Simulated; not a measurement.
What PBE and CCSDT(Q) cost for B2Ge

B2Ge has 3 atoms, and is taken here as neutral and with spin multiplicity 5, which need not be its ground state. A run at the CCSDT(Q)/cc-pVDZ level (55 basis functions) needed 30 s, on 1 thread of an Arm Neoverse V2.

Neighbour distances: B–Ge 1.94 Å, B–B 1.54 Å. Single points, run with an electronic-structure code.

Method            Basis                    Energy (hartree)  Correlation energy (hartree)  Wall time  Hardware                                            Notes
PBE               cc-pVDZ (55 functions)   −2126.02434       –                             7.5 s      1 thread, Arm Neoverse V2                           unrestricted
r²SCAN            cc-pVDZ (55 functions)   −2126.37932       –                             17 s       1 thread, Arm Neoverse V2                           unrestricted
HF                cc-pVDZ (55 functions)   −2124.51498       –                             2.1 s      1 thread, Arm Neoverse V2                           unrestricted
B3LYP             cc-pVDZ (55 functions)   −2126.46778       –                             3.8 s      1 thread, Arm Neoverse V2                           unrestricted
HSE06             cc-pVDZ (55 functions)   −2126.08536       –                             3.1 s      1 thread, Arm Neoverse V2                           unrestricted
ωB97M-V           cc-pVDZ (55 functions)   −2126.28158       –                             9.0 s      1 thread, Arm Neoverse V2                           unrestricted
B2PLYP            cc-pVDZ (55 functions)   −2125.93888       –                             4.0 s      1 thread, Arm Neoverse V2                           16 frozen orbitals; unrestricted
MP2               cc-pVDZ (55 functions)   −2124.65941       −0.14883                      4.5 s      1 thread, Arm Neoverse V2                           16 frozen orbitals; restricted open-shell; also forces
RPA@PBE           cc-pVDZ (55 functions)   −2124.80423       −0.32165                      10 s       1 thread, Arm Neoverse V2                           16 frozen orbitals; unrestricted
SC-NEVPT2(10,11)  cc-pVDZ (55 functions)   −2124.67572       –                             25 s       1 thread, Arm Neoverse V2                           frozen core; restricted open-shell
CCSD(T)           cc-pVDZ (55 functions)   −2124.70432       −0.18934                      9.0 s      1 thread, Arm Neoverse V2                           16 frozen orbitals; unrestricted
CCSD(T)           cc-pVTZ (103 functions)  −2124.81907       −0.22616                      20 s       1 × NVIDIA H100 + 2 threads, AMD EPYC 7R13 (Zen 3)  16 frozen orbitals; unrestricted; also forces
CCSDT(Q)          cc-pVDZ (55 functions)   −2124.70696       −0.19198                      30 s       1 thread, Arm Neoverse V2                           16 frozen orbitals; unrestricted

No ratio to PBE/cc-pVDZ is drawn for the higher levels, because of different hardware or settings or searches for a lower state. CCSDT(Q)/cc-pVDZ lies 2.64 millihartree below CCSD(T)/cc-pVDZ.

The CCSDT(Q)/cc-pVDZ run was launched with:
    dft run in.yaml --threads 1 --pin off --events-out ev --progress --plain --max-ram 2393MiB

Each time is the wall time of a single run on a host shared with other jobs, which makes it rough. Other jobs may have used the GPU too. The program was a development build of December 2026, and later builds may differ in speed. Unless noted, its times include a search for a lower state from other starts. Results belong to these settings; their convergence is not shown here.
